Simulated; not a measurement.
RuSi6: results and run times by method

RuSi6 has 7 atoms, and is taken here with a charge of −1 and with spin multiplicity 2. A run at the RPA@PBE/def2-TZVPD level (298 basis functions) finished in 28 s, on 4 threads of an Arm Neoverse V1, building on an earlier run.

Neighbour distances: Ru–Si 2.26 to 2.94 Å, Si–Si 2.40 to 2.65 Å. Single points, run with an electronic-structure code. Settings: def2-TZVPD (298 functions); unrestricted; no search from other starts; core potential; started from an earlier run. Hardware for each run: 4 threads of an Arm Neoverse V1.

Method     Energy (hartree)  Correlation energy (hartree)  Wall time  Notes
LDA        −1825.03328       –                             7.5 s
PBE-D4     −1831.23112       –                             15 s
r²SCAN-D4  −1831.91414       –                             44 s
PBE0-D4    −1831.29823       –                             36 s       also forces
MP2        −1828.93879       −1.27203                      34 s       30 frozen orbitals
RPA@PBE    −1829.42716       −1.89453                      28 s       30 frozen orbitals

No ratio to PBE-D4 is drawn for the higher levels, because of different settings or a start from an earlier run. ⟨S²⟩ of the unrestricted determinant reaches 1.82, against 0.75 for a pure spin state.

The RPA@PBE run was launched with:
    dft run in.yaml --threads 4 --pin off --events-out ev --progress --plain --max-ram 4787MiB

Each time is the wall time of a single run on a shared host, where other jobs can slow it. The times of the program are those of a development build of December 2026. Results belong to these settings; their convergence is not shown here.
